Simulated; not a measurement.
How long does r²SCAN take for AuIn3F3?

The system is a crystal of composition AuIn3F3. A run at the r²SCAN level (7 atoms, 6×6×6 k mesh) needed 59 s, on 1 thread of an Arm Neoverse V1.

Cell: 7 atoms, space group P4mm, edges of 5.187, 5.187 and 6.136 Å, angles of 90°, 23.58 Å³ per atom. Single points with forces and stress, computed with an electronic-structure code. Settings: no spin polarisation. Hardware for each run: 1 thread of an Arm Neoverse V1.

Method  Basis        k mesh  Gap (eV)  Pressure (GPa)  Largest force (eV/Å)  Wall time
PBE     PAW, 420 eV  4×4×4   none      −0.1            0.100                 14 s
r²SCAN  PAW, 500 eV  6×6×6   none      −2.5            0.287                 59 s

No ratio is drawn from the two times, since the runs differ in settings.

The r²SCAN run was launched with:
    dft run input.yaml --threads 1 --pin off --max-ram 2560MiB --backend cpu --events-out ev --progress --plain --runs-dir out

Each time is the wall time of a single run on a shared host, where other jobs can slow it. The program was a development build of December 2026, and later builds may differ in speed. Results belong to these settings; their convergence is not shown here.
